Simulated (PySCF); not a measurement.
C8H7NO at 2 levels of theory: results, times and hardware

C8H7NO (SMILES COc1ccccc1C#N) has 17 atoms, and is taken here as neutral and with spin multiplicity 1. An NMR calculation at the PBE0/pcSseg-1 level (205 basis functions) took 30 s in PySCF, on 1 thread of an Arm Neoverse V1. Every run below took under a minute.

Neighbour distances: C–O 1.35 to 1.41 Å, C–N 1.15 Å, C–C 1.38 to 1.41 Å, C–H 1.08 to 1.09 Å. NMR calculation, run with PySCF 2.14.0 (with in-house routines). Settings: pcSseg-1 (205 functions); density fitting. PBE0 took 30 s on 1 thread of an Arm Neoverse V1. Result: mean C shielding 65.2 ppm, mean H shielding 25.72 ppm, HOMO–LUMO gap 5.64 eV.

Neighbour distances: C–O 1.35 to 1.41 Å, C–N 1.15 Å, C–C 1.38 to 1.41 Å, C–H 1.08 to 1.09 Å. NMR calculation, run with PySCF 2.14.0 (with in-house routines). Settings: pcSseg-1 (205 functions); density fitting. B97-D took 48 s on 1 thread of an AMD EPYC 7B13 (Zen 3). Result: mean C shielding 63.6 ppm, mean H shielding 25.70 ppm, HOMO–LUMO gap 3.79 eV.

Each time is the wall time of a single run on a shared host, where other jobs can slow it. The results hold for the settings shown, and need not be converged.
